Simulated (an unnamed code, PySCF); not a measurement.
# The cost of calculations on AlCl4

AlCl4 has 5 atoms, and is taken here with a charge of −1 and with spin multiplicity 1. A run at the CCSD(T)/def2-TZVPD level (227 basis functions) took 2.2 min in the unnamed code, on 4 threads of an Arm Neoverse N1, building on an earlier run.

Neighbour distances: Al–Cl 2.17 Å. Single points, run with the unnamed code. Settings: no search from other starts. Hardware for each run: 4 threads of an Arm Neoverse N1.

| Method | Basis | Energy (hartree) | Correlation energy (hartree) | HOMO–LUMO gap (eV) | Wall time | Notes |
| --- | --- | --- | --- | --- | --- | --- |
| PBE-D4 | def2-TZVPD (227 functions) | −2082.81142 | – | 5.69 | 3.7 s | started from an earlier run |
| revPBE-D4 | def2-TZVPD (227 functions) | −2083.31224 | – | 5.61 | 3.7 s | started from an earlier run |
| r²SCAN-D4 | def2-TZVPD (227 functions) | −2083.55685 | – | 6.60 | 8.5 s | started from an earlier run |
| HF | def2-TZVPD (227 functions) | −2080.37244 | – | 11.91 | 4.5 s | started from an earlier run |
| B3LYP-D4 | 6-31G (65 functions) | −2083.53803 | – | 8.08 | 1.1 s |  |
| CAM-B3LYP-D4 | def2-TZVPD (227 functions) | −2083.76984 | – | 9.31 | 8.0 s | started from an earlier run |
| ωB97M-V | def2-TZVPD (227 functions) | −2083.60220 | – | 10.25 | 17 s | started from an earlier run |
| PBE-QIDH | def2-TZVPD (227 functions) | −2082.56165 | – | – | 11 s | 25 frozen orbitals; started from an earlier run |
| RPA@PBE | def2-TZVPD (227 functions) | −2081.67211 | −1.35706 | – | 8.0 s | 25 frozen orbitals; started from an earlier run |
| CCSD(T) | def2-TZVPD (227 functions) | −2081.30548 | −0.93303 | – | 2.2 min | 25 frozen orbitals; started from an earlier run |

No ratio to PBE-D4/def2-TZVPD is drawn for the higher levels, because of different settings or a start from an earlier run.

Another geometry was used too. Neighbour distances: Al–Cl 2.16 Å. Single points, computed with PySCF 2.14.0. Settings: density fitting. Hardware for each run: 2 threads of an Intel Xeon Platinum 8259CL (Cascade Lake).

| Method | Basis | Energy (hartree) | Correlation energy (hartree) | HOMO–LUMO gap (eV) | Notes |
| --- | --- | --- | --- | --- | --- |
| PBE-D4 | def2-TZVPPD (252 functions) | −2082.81139 | – | 5.71 |  |
| r²SCAN-D4 | def2-TZVPPD (252 functions) | −2083.55766 | – | 6.62 |  |
| ωB97M-V | def2-TZVPPD (252 functions) | −2083.60267 | – | 10.23 |  |
| PBE-QIDH | def2-TZVPPD (252 functions) | −2082.56735 | – | – | 25 frozen orbitals |
| MP2 | def2-TZVPPD (252 functions) | −2081.21726 | −0.84456 | – | 25 frozen orbitals |
| CCSD(T) | def2-TZVPD (227 functions) | −2081.30698 | −0.93465 | – | 25 frozen orbitals |

Neighbour distances at the start: Al–Cl 2.18 Å. Geometry optimisations, computed with the unnamed code.

| Method | Basis | Energy (hartree) | Wall time | Hardware | Notes |
| --- | --- | --- | --- | --- | --- |
| PBE-D4 | def2-SVPD (132 functions) | −2082.11818 | 24 s | 4 threads, AMD EPYC (Zen 3) |  |
| r²SCAN-D4 | def2-TZVPPD (252 functions) | −2083.55736 | 30 s | 4 threads, Arm Neoverse V1 |  |
| B3LYP-D4 | def2-TZVPPD (252 functions) | −2083.78927 | 27 s | 4 threads, Arm Neoverse V1 |  |
| B2PLYP | def2-TZVPPD (252 functions) | −2083.06829 | 80 s | 4 threads, AMD EPYC 7R43 (Zen 3) | 25 frozen orbitals |

No ratio to PBE-D4/def2-SVPD is drawn for r²SCAN-D4/def2-TZVPPD, B3LYP-D4/def2-TZVPPD or B2PLYP/def2-TZVPPD, since the runs differ in hardware and settings.

The CCSD(T)/def2-TZVPD (unnamed code) run was launched with `dft run in.yaml --threads 4 --pin off --events-out ev --progress --plain --max-ram 3916MiB`.

Each time is the wall time of a single run on a host shared with other jobs, which makes it rough. The unnamed code was a development build of December 2026, and later builds may differ in speed. Unless noted, its times include a search for a lower state from other starts. The results hold for the settings shown, and need not be converged.
